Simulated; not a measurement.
# Timings for Si17N23Se: PBEsol and HSE06

The system is a supercell of composition Si17N23Se with a charge of +1 per cell. A run at the HSE06 level (41 atoms, 1×1×1 shifted k mesh) took 18 s, on one NVIDIA H100 GPU and 2 threads of an AMD EPYC 7R13 (Zen 3). Every run below took under five minutes.

Cell: 41 atoms, edges of 7.625, 7.625 and 8.731 Å, angles of 90°, 90° and 120°, 10.72 Å³ per atom. Single point with forces, populations and analysis of states, run with an electronic-structure code. Settings: plane waves to 420 eV with PAW; a 1×1×1 shifted k mesh; no spin polarisation; symmetry off. HSE06 took 18 s on one NVIDIA H100 GPU and 2 threads of an AMD EPYC 7R13 (Zen 3). Result: gap 2.97 eV, largest force 0.877 eV/Å.

The forces show that the atoms are well away from equilibrium.

Starting cell: 41 atoms, edges of 7.625, 7.625 and 8.731 Å, angles of 90°, 90° and 120°, 10.72 Å³ per atom. Its atoms' positions may differ from those above. Relaxation of the atoms, run with an electronic-structure code. Further output: populations and fields on a grid. Settings: plane waves to 420 eV with PAW; a 1×1×1 shifted k mesh; no spin polarisation; symmetry off. PBEsol took 87 s on one NVIDIA H100 GPU and 2 threads of an AMD EPYC 7R13 (Zen 3). Result: gap 1.95 eV.

The HSE06 run was launched with `dft run in.yaml --threads 2 --pin off --max-ram 20900MiB --runs-dir r --events-out ev --progress --plain --backend cuda --devices 0, --max-vram 18GiB`.

Each time is the wall time of a single run on a host shared with other jobs, which makes it rough. Other jobs may have used the GPU too. The times of the program are those of a development build of December 2026. Gaps lie between the cell's highest filled and lowest empty level on the k mesh. The 1×1×1 mesh is coarse, and a denser one would cost more. Results belong to these settings; their convergence is not shown here.
